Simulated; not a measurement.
The cost of calculations on Sn2SiH2ClF

Sn2SiH2ClF has 7 atoms, and is taken here as neutral and with spin multiplicity 1. A run at the CCSD(T)/def2-SVP level (112 basis functions) finished in 12 s, on 2 threads of an Intel Xeon 6975P-C (Granite Rapids). Every run below took under a minute.

Neighbour distances include: Sn–Sn 2.80 Å, Sn–Si 2.83 Å, Sn–F 2.18 Å, Si–Cl 2.08 Å. Single points, computed with an electronic-structure code. Settings: core potential. Each run used 2 threads of an Intel Xeon 6975P-C (Granite Rapids).

Method   Basis                       Energy (hartree)  Correlation energy (hartree)  Wall time  Notes
MP2      def2-TZVPP (243 functions)  −1277.07900       −1.19377                      7.2 s      19 frozen orbitals
CCSD(T)  def2-SVP (112 functions)    −1276.15930       −0.67828                      12 s       19 frozen orbitals

No cost ratio is given, since the runs differ in settings.

The CCSD(T)/def2-SVP run was launched with:
    dft run input.yaml --threads 2 --pin off --max-ram 4350MiB --events-out events.jsonl --progress --plain --runs-dir runs

Each time is the wall time of a single run on a host shared with other jobs, which makes it rough. The times of the program are those of a development build of December 2026. Unless noted, its times include a search for a lower state from other starts. The results hold for the settings shown, and need not be converged.
